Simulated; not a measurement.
How long does HSE06 take for TiSi11N16?

The system is a supercell of composition TiSi11N16. A run at the HSE06 level (28 atoms, 1×1×1 shifted k mesh) needed 13 s, on 8 threads of an AMD EPYC 7R43 (Zen 3), building on an earlier run.

Cell: 28 atoms, edges of 7.663, 7.663 and 5.852 Å, angles of 90°, 90° and 120°, 10.63 Å³ per atom. Single points with forces, run with an electronic-structure code. Settings: a 1×1×1 shifted k mesh; no spin polarisation. Each one ran with 8 threads of an AMD EPYC 7R43 (Zen 3).

Method  Basis                         Gap (eV)  Largest force (eV/Å)  Wall time  Notes
PBE     PAW (an earlier set), 550 eV  3.21      0.023                 2.5 s
r²SCAN  PAW (an earlier set), 500 eV  3.62      0.176                 3.5 s
HSE06   PAW (an earlier set), 420 eV  4.81      0.159                 13 s       started from an earlier run; also populations and analysis of states

No ratio to PBE is drawn for r²SCAN or HSE06, since the runs differ in settings.

The HSE06 run was launched with:
    dft run input.yaml --threads 8 --pin off --max-ram 18841MiB --backend cpu --events-out ev --progress --plain --runs-dir out

Each time is the wall time of a single run on a shared host, where other jobs can slow it. The program was a development build of December 2026, and later builds may differ in speed. Gaps lie between the cell's highest filled and lowest empty level on the k mesh. The 1×1×1 mesh is coarse, and a denser one would cost more. The results hold for the settings shown, and need not be converged.
